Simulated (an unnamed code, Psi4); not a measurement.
# The cost of calculations on C2H2GeN2

C2H2GeN2 has 7 atoms, and is taken here as neutral and with spin multiplicity 1. A run at the CCSD(T)/def2-TZVPP level (200 basis functions) needed 1.7 min in the unnamed code, on 2 threads of an Arm Neoverse V2, building on an earlier run.

Neighbour distances: Ge–C 1.92 Å, C–N 1.16 Å, Ge–H 1.52 Å. Single points, computed with the unnamed code. Each run used 2 threads of an Arm Neoverse V2.

| Method | Basis | Energy (hartree) | Correlation energy (hartree) | HOMO–LUMO gap (eV) | Wall time | Notes |
| --- | --- | --- | --- | --- | --- | --- |
| BLYP-D4 | def2-TZVP (184 functions) | −2263.98408 | – | 6.51 | 2.0 s | no search from other starts; started from an earlier run |
| revPBE-D4 | def2-TZVP (184 functions) | −2263.76189 | – | 6.56 | 1.9 s | no search from other starts; started from an earlier run |
| B97M-V | def2-TZVP (184 functions) | −2263.55058 | – | 7.03 | 7.0 s | no search from other starts; started from an earlier run |
| r²SCAN-D4 | def2-TZVP (184 functions) | −2263.83806 | – | 7.00 | 3.5 s | no search from other starts; started from an earlier run |
| HF | def2-TZVP (184 functions) | −2261.22074 | – | 15.41 | 1.6 s | no search from other starts; started from an earlier run |
| B3LYP-D4 | def2-TZVP (184 functions) | −2264.01078 | – | 8.34 | 2.7 s | no search from other starts; started from an earlier run |
| HSE06-D4 | def2-TZVP (184 functions) | −2263.46046 | – | 8.03 | 2.8 s | no search from other starts; started from an earlier run |
| ωB97M-V | def2-TZVP (184 functions) | −2263.78865 | – | 13.19 | 8.0 s | no search from other starts; started from an earlier run |
| PBE-QIDH | def2-TZVP (184 functions) | −2263.11033 | – | – | 4.7 s | 13 frozen orbitals; no search from other starts; started from an earlier run |
| MP2 | def2-TZVP (184 functions) | −2262.13757 | −0.91680 | – | 2.4 s | 13 frozen orbitals; no search from other starts; started from an earlier run |
| RPA@PBE | def2-TZVP (184 functions) | −2262.56063 | −1.40605 | – | 4.3 s | 13 frozen orbitals; no search from other starts; started from an earlier run |
| CCSD(T) | def2-TZVPP (200 functions) | −2262.19577 | −0.97465 | – | 1.7 min | 13 frozen orbitals; no search from other starts; started from an earlier run |
| CCSDT | STO-3G (40 functions) | −2235.58134 | −0.36589 | – | 2.7 s | 13 frozen orbitals |

No ratio to BLYP-D4/def2-TZVP is drawn for the higher levels, because of different settings or a start from an earlier run.

Another geometry was used too. Neighbour distances: Ge–C 1.91 Å, C–N 1.15 Å, Ge–H 1.52 Å. Single points, run with Psi4 1.11. Settings: density fitting. Each one ran with 2 threads of an Intel Xeon 6975P-C (Granite Rapids).

| Method | Basis | Energy (hartree) | Correlation energy (hartree) | HOMO–LUMO gap (eV) | Dipole (D) | Notes |
| --- | --- | --- | --- | --- | --- | --- |
| PBE-D4 | def2-TZVPP (200 functions) | −2263.42005 | – | 6.63 | 4.04 |  |
| r²SCAN-D4 | def2-TZVPP (200 functions) | −2263.83874 | – | 7.14 | 4.13 |  |
| B3LYP-D4 | def2-TZVPP (200 functions) | −2264.01205 | – | 8.47 | 4.18 |  |
| MP2 | def2-QZVPP (377 functions) | −2262.49690 | −1.22337 | – | – | 13 frozen orbitals; density fitting for correlation |
| CCSD(T) | def2-TZVPP (200 functions) | −2262.19540 | −0.97061 | – | – | 13 frozen orbitals; density fitting for correlation |

No ratio to PBE-D4/def2-TZVPP is drawn for the higher levels, since the runs differ in settings.

The CCSD(T)/def2-TZVPP (unnamed code) run was launched with `dft run in.yaml --threads 2 --pin off --events-out ev --progress --plain --max-ram 4352MiB`.

Times are wall-clock times, each measured once on a shared host, where other jobs can slow it. The times of the unnamed code are those of a development build of December 2026. Unless noted, its times include a search for a lower state from other starts. Results belong to these settings; their convergence is not shown here.
